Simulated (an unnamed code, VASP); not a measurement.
# Timings for K: PBE, PBE0 and more

The system is a crystal of composition K. A run at the PBE0 level (1 atom, 6×6×6 k mesh) took 18 min in VASP, on one NVIDIA H100 GPU and 1 MPI rank on an AMD EPYC 7R13 (Zen 3).

Cell: 1 atom, space group Im-3m, edges of 4.525 Å, angles of 109.5°, 71.32 Å³ per atom. Single points, computed with VASP 6.6.1. Settings: plane waves to 520 eV with PAW (K_sv); a 6×6×6 k mesh; no spin polarisation.

| Method | Gap (eV) | Pressure (GPa) | Wall time | Hardware |
| --- | --- | --- | --- | --- |
| PBE | none | 0.1 | 7.8 s | 1 MPI rank, Intel Xeon 6975P-C (Granite Rapids) |
| r²SCAN | none | 0.3 | 32 s | 1 MPI rank, AMD EPYC 9R45 (Zen 5) |
| PBE0 | none | 0.3 | 18 min | 1 × NVIDIA H100 + 1 MPI rank, AMD EPYC 7R13 (Zen 3) |

No ratio to PBE is drawn for r²SCAN or PBE0, since the runs differ in hardware and settings. The times of r²SCAN and PBE0 include a first step with PBE, which took 4.8 s and 16 s.

The starting cell is the same as above. Relaxations of cell and atoms, run with the unnamed code. Settings: an 11×11×11 k mesh; no spin polarisation. Each run used 2 threads of an AMD EPYC 7R13 (Zen 3).

| Method | Basis | Relaxed volume (Å³/atom) | Gap (eV) |
| --- | --- | --- | --- |
| PBE | PAW (an earlier set), 420 eV | 73.60 | none |
| r²SCAN | PAW (an earlier set), 500 eV | 76.00 | none |

Each step of the PBE0 run was launched with `mpirun -np 1 vasp_std > vasp.out`.

Each time is the wall time of a single run on a shared host, where other jobs can slow it. Other jobs may have used the GPU too. The unnamed code was a development build of December 2026. Results belong to these settings; their convergence is not shown here.
